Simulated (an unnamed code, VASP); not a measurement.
# The cost of calculations on BeZn16Si16P32

The system is a supercell of composition BeZn16Si16P32 with a charge of +2 per cell. A run at the HSE06 level (65 atoms, 1×1×1 shifted k mesh) needed 18 s in the unnamed code, on one NVIDIA GB200 GPU and 8 threads of an Arm Neoverse V2.

Cell: 65 atoms, edges of 10.705, 10.705 and 10.445 Å, angles of 90°, 18.41 Å³ per atom. Single points with forces, populations and analysis of states, run with the unnamed code. Settings: a 1×1×1 shifted k mesh; no spin polarisation; symmetry off. Each run used one NVIDIA GB200 GPU and 8 threads of an Arm Neoverse V2.

| Method | Basis | Gap (eV) | Largest force (eV/Å) | Wall time |
| --- | --- | --- | --- | --- |
| r²SCAN | PAW, 500 eV | 1.82 | 0.169 | 4.2 s |
| HSE06 | PAW, 420 eV | 2.32 | 0.395 | 18 s |

No cost ratio is given, since the runs differ in settings.

Cell: 65 atoms, edges of 10.705, 10.705 and 10.445 Å, angles of 90°, 18.41 Å³ per atom. Its atoms' positions may differ from those above. Single point with forces and stress, computed with VASP 6.6.1. Settings: plane waves to 520 eV with PAW (Be, P, Si, Zn); a 1×1×1 shifted k mesh; no spin polarisation; symmetry off; PBEsol with 1 MPI rank on an Intel Xeon Platinum 8259CL (Cascade Lake). Result: largest force 0.244 eV/Å.

The HSE06 run was launched with `dft run in.yaml --threads 8 --pin off --max-ram 118750MiB --runs-dir r --events-out ev --progress --plain --backend cuda --devices 0, --max-vram 170GiB`.

Times are wall-clock times, each measured once on a shared host, where other jobs can slow it. Other jobs may have used the GPU too. The unnamed code was a development build of December 2026, and later builds may differ in speed. Gaps lie between the cell's highest filled and lowest empty level on the k mesh. Results belong to these settings; their convergence is not shown here.
